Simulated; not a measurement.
# The cost of calculations on Al34GeN36

The system is a supercell of composition Al34GeN36 with a charge of −1 per cell. A run at the HSE06 level (71 atoms, 1×1×1 shifted k mesh) took 5.3 min, on 8 threads of an Arm Neoverse V2, building on an earlier run. Every run below took under ten minutes.

Cell: 71 atoms, edges of 9.389, 9.389 and 10.035 Å, angles of 90°, 90° and 120°, 10.79 Å³ per atom. Single points with forces, run with an electronic-structure code. Settings: a 1×1×1 shifted k mesh; spin-polarised; total moment held. Hardware for each run: 8 threads of an Arm Neoverse V2.
- PBE (plane waves to 420 eV with PAW (an earlier set); started from an earlier run): 11 s; gap 0.13 eV, largest force 0.012 eV/Å, net moment 1.00 μB
- r²SCAN (plane waves to 500 eV with PAW (an earlier set)): 36 s; gap 0.19 eV, largest force 0.342 eV/Å, net moment 1.00 μB
- HSE06 (plane waves to 420 eV with PAW (an earlier set); started from an earlier run; also populations, field gradients and analysis of states): 5.3 min; gap 0.74 eV, largest force 0.638 eV/Å, net moment 1.00 μB

No ratio to PBE is drawn for r²SCAN or HSE06, since the runs differ in settings. From PBE to HSE06 the gap goes from 0.13 to 0.74 eV. At one k point in this cell, the results of HSE06 may be off.

The HSE06 run was launched with `dft run input.yaml --threads 8 --pin off --max-ram 19783MiB --backend cpu --events-out ev --progress --plain --runs-dir out`.

Times are wall-clock times, each measured once on a shared host, where other jobs can slow it. The program was a development build of December 2026, and later builds may differ in speed. With spin, its times can include a search for a lower state. Gaps lie between the cell's highest filled and lowest empty level on the k mesh. The 1×1×1 mesh is coarse, and a denser one would cost more. Results belong to these settings; their convergence is not shown here.
